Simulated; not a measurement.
Timings for AsH2: PBE, full CI and more

AsH2 has 3 atoms, and is taken here with a charge of +1 and with spin multiplicity 5, which need not be its ground state. A run at the full CI/cc-pVDZ level (37 basis functions) finished in 10 s, on 1 thread of an Arm Neoverse N1. Every run below took under a minute.

Neighbour distances: As–H 1.51 Å. Single points, run with an electronic-structure code.

Method          Basis                    Energy (hartree)  Correlation energy (hartree)  Wall time  Hardware                                            Notes
PBE             cc-pVDZ (37 functions)   −2235.98520       –                             1.3 s      1 thread, Arm Neoverse N1                           unrestricted
r²SCAN          cc-pVDZ (37 functions)   −2236.31347       –                             2.7 s      1 thread, Arm Neoverse N1                           unrestricted
HF              cc-pVDZ (37 functions)   −2234.68381       –                             0.64 s     1 thread, Arm Neoverse N1                           unrestricted
B3LYP           cc-pVDZ (37 functions)   −2236.36107       –                             1.7 s      1 thread, Arm Neoverse N1                           unrestricted
HSE06           cc-pVDZ (37 functions)   −2236.05452       –                             2.0 s      1 thread, Arm Neoverse N1                           unrestricted
PBE0            cc-pVDZ (37 functions)   −2236.05213       –                             1.7 s      1 thread, Arm Neoverse N1                           unrestricted
B2PLYP          cc-pVDZ (37 functions)   −2235.89909       –                             1.7 s      1 thread, Arm Neoverse N1                           14 frozen orbitals; unrestricted
MP2             STO-3G (20 functions)    −2209.77940       −0.01252                      0.42 s     1 thread, Arm Neoverse N1                           14 frozen orbitals; restricted open-shell; also forces
RPA@PBE         cc-pVDZ (37 functions)   −2234.81618       −0.14691                      1.5 s      1 thread, Arm Neoverse N1                           14 frozen orbitals; unrestricted
SC-NEVPT2(4,9)  def2-SVP (42 functions)  −2234.49940       –                             3.7 s      1 thread, Arm Neoverse N1                           frozen core; restricted open-shell
CCSD(T)         cc-pVDZ (37 functions)   −2234.76622       −0.08241                      1.4 s      1 thread, Arm Neoverse N1                           14 frozen orbitals; unrestricted
CCSD(T)         cc-pVTZ (71 functions)   −2234.86140       −0.10032                      1.7 s      1 thread, AMD EPYC 7R13 (Zen 3)                     14 frozen orbitals; unrestricted
CCSDT           cc-pVDZ (37 functions)   −2254.17197       −0.08216                      8.0 s      1 thread, Arm Neoverse N1                           14 frozen orbitals; unrestricted; scalar-relativistic; also forces
CCSDT(Q)        cc-pVDZ (37 functions)   −2234.76679       −0.08298                      4.1 s      1 thread, Arm Neoverse N1                           14 frozen orbitals; unrestricted
CCSDT(Q)        cc-pVTZ (71 functions)   −2234.86222       −0.10115                      7.5 s      1 × NVIDIA H100 + 2 threads, AMD EPYC 7R13 (Zen 3)  14 frozen orbitals; unrestricted
CCSDTQ          cc-pVDZ (37 functions)   −2234.76618       −0.08558                      17 s       1 thread, Arm Neoverse N1                           14 frozen orbitals; restricted open-shell
full CI         cc-pVDZ (37 functions)   −2234.76614       –                             10 s       1 thread, Arm Neoverse N1                           14 frozen orbitals; restricted open-shell

No ratio to PBE/cc-pVDZ is drawn for the higher levels, because of different hardware or settings or searches for a lower state. CCSDT(Q)/cc-pVTZ lies 0.82 millihartree below CCSD(T)/cc-pVTZ.

The full CI/cc-pVDZ run was launched with:
    dft run in.yaml --threads 1 --pin off --events-out ev --progress --plain --max-ram 2393MiB

Each time is the wall time of a single run on a host shared with other jobs, which makes it rough. Other jobs may have used the GPU too. The times of the program are those of a development build of December 2026. Unless noted, its times include a search for a lower state from other starts. Results belong to these settings; their convergence is not shown here.
